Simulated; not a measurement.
Timings for C4H10Cl2GeO2: PBE, PBE0 and more

C4H10Cl2GeO2 has 19 atoms, and is taken here as neutral and with spin multiplicity 3, which need not be its ground state. A run at the PBE0-D4/def2-TZVP level (368 basis functions) took 4.9 min, on 4 threads of an Arm Neoverse V1. Every run below took under ten minutes.

Neighbour distances include: Ge–Cl 2.15 Å, Ge–O 1.74 Å, C–O 1.42 Å, C–C 1.51 Å. Single points, computed with an electronic-structure code. Settings: def2-TZVP (368 functions); unrestricted; no search from other starts. Each one ran with 4 threads of an Arm Neoverse V1.

Method     Energy (hartree)  Wall time  Notes
PBE-D4     −3305.33579       25 s       started from an earlier run
r²SCAN-D4  −3306.14412       1.7 min    started from an earlier run
PBE0-D4    −3305.45775       4.9 min

No ratio to PBE-D4 is drawn for r²SCAN-D4 or PBE0-D4, because of different settings or a start from an earlier run.

The PBE0-D4 run was launched with:
    dft run in.yaml --threads 4 --pin off --events-out ev --progress --plain --max-ram 6963MiB

Times are wall-clock times, each measured once on a shared host, where other jobs can slow it. The times of the program are those of a development build of December 2026. Results belong to these settings; their convergence is not shown here.
